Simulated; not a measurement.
# The cost of calculations on BH2SeS

BH2SeS has 5 atoms, and is taken here with a charge of −1 and with spin multiplicity 1. A run at the CCSD(T)/def2-TZVPPD level (179 basis functions) took 53 s, on 2 threads of an Arm Neoverse V2. Every run below took under a minute.

Neighbour distances: B–Se 1.84 Å, S–H 1.34 to 1.37 Å. No bond of normal length joins H2S and BSe, which come within 2.61 Å. Single points, run with an electronic-structure code. Settings: def2-TZVPPD (179 functions). Each run used 2 threads of an Arm Neoverse V2.
- PBE-D4: 2.0 s; energy −2825.25996 hartree
- r²SCAN-D4: 4.1 s; energy −2825.77297 hartree
- B3LYP-D4: 3.0 s; energy −2825.90009 hartree
- PBE0-D4: 2.8 s; energy −2825.37052 hartree, HOMO–LUMO gap 3.85 eV
- ωB97M-V: 10 s; energy −2825.65979 hartree
- CCSD(T) (15 frozen orbitals): 53 s; energy −2823.86153 hartree, correlation energy −0.62033 hartree

On like hardware and at like settings, r²SCAN-D4 took about 2.0 times as long as PBE-D4, ωB97M-V about 4.9 times and CCSD(T) about 26 times.

The CCSD(T) run was launched with `dft run in.yaml --threads 2 --pin off --events-out ev --progress --plain --max-ram 4352MiB`.

Times are wall-clock times, each measured once on a host shared with other jobs, which makes it rough. The times of the program are those of a development build of December 2026. Unless noted, its times include a search for a lower state from other starts. Results belong to these settings; their convergence is not shown here.
